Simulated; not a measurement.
Si2PH6F2: results and run times by method

Si2PH6F2 (SMILES F[P+](F)([SiH3])[SiH3]) has 11 atoms, and is taken here with a charge of +1 and with spin multiplicity 1. A run at the r²SCAN-D4/def2-SVP level (112 basis functions) needed 2.6 s, on 2 threads of an Intel Xeon Platinum 8259CL (Cascade Lake).

Neighbour distances: Si–P 2.40 Å, P–F 1.60 Å, Si–H 1.46 Å. Single points, run with an electronic-structure code. Each run used 2 threads of an Intel Xeon Platinum 8259CL (Cascade Lake).

Method     Basis                     Energy (hartree)  HOMO–LUMO gap (eV)  Wall time  Notes
r²SCAN-D4  def2-SVP (112 functions)  −1122.76024       4.57                2.6 s      no search from other starts
HF         STO-3G (43 functions)     −1107.51432       –                   0.42 s

No ratio is drawn from the two times, since the runs differ in settings.

The r²SCAN-D4/def2-SVP run was launched with:
    dft run input.yaml --threads 2 --pin off --max-ram 4350MiB --events-out events.jsonl --progress --plain --runs-dir runs

Times are wall-clock times, each measured once on a shared host, where other jobs can slow it. The program was a development build of December 2026, and later builds may differ in speed. Unless noted, its times include a search for a lower state from other starts. Results belong to these settings; their convergence is not shown here.
